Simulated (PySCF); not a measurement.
# The cost of calculations on Si3BiH9

Si3BiH9 has 13 atoms, and is taken here as neutral and with spin multiplicity 1. A run at the M06-L level (125 basis functions) took 15 s in PySCF, on 2 threads of an Arm Neoverse V2, building on an earlier run. Every run below took under a minute.

Neighbour distances: Si–Bi 2.70 Å, Si–H 1.49 Å. Single points with forces, computed with PySCF 2.14.0. Settings: Bi def2-SVP with ECP60, Si def2-SVP, H def2-SVP (125 functions); density fitting; started from an earlier run. Each one ran with 2 threads of an Arm Neoverse V2.
- BLYP: 8.3 s; energy −1088.17310 hartree, HOMO–LUMO gap 4.76 eV, dipole 0.72 D
- PBE: 9.0 s; energy −1087.80207 hartree, HOMO–LUMO gap 4.80 eV, dipole 0.69 D
- M06-L: 15 s; energy −1088.37894 hartree, HOMO–LUMO gap 5.15 eV, dipole 0.91 D
- HF: 3.5 s; energy −1085.32139 hartree, HOMO–LUMO gap 11.41 eV, dipole 0.37 D

No ratio to PBE is drawn for M06-L, because of a start from an earlier run.

The M06-L run was launched with `OMP_NUM_THREADS=2 python run.py`.

Each time is the wall time of a single run on a host shared with other jobs, which makes it rough. The results hold for the settings shown, and need not be converged.
